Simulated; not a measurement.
How long does r²SCAN take for C5H9O2S?

C5H9O2S (SMILES C=[O+]C(C)C.O=C=S) has 17 atoms, and is taken here with a charge of +1 and with spin multiplicity 1. A run at the r²SCAN-D4/def2-SVP level (161 basis functions) needed 3.3 s, on 2 threads of an Intel Xeon at 2.7 GHz.

Neighbour distances: C–S 1.56 Å, C–O 1.14 to 1.45 Å, C–C 1.51 to 1.53 Å, C–H 1.09 to 1.10 Å. No bond of normal length joins C4H9O and COS, which come within 2.41 Å. Single points, run with an electronic-structure code. Each one ran with 2 threads of an Intel Xeon at 2.7 GHz.

Method     Basis                     Energy (hartree)  Wall time  Notes
r²SCAN-D4  def2-SVP (161 functions)  −743.69863        3.3 s      no search from other starts
HF         STO-3G (53 functions)     −732.90448        0.61 s

No cost ratio is given, since the runs differ in settings.

The r²SCAN-D4/def2-SVP run was launched with:
    dft run input.yaml --threads 2 --pin off --max-ram 5220MiB --events-out events.jsonl --progress --plain --runs-dir runs

Each time is the wall time of a single run on a shared host, where other jobs can slow it. The program was a development build of December 2026, and later builds may differ in speed. Unless noted, its times include a search for a lower state from other starts. The results hold for the settings shown, and need not be converged.
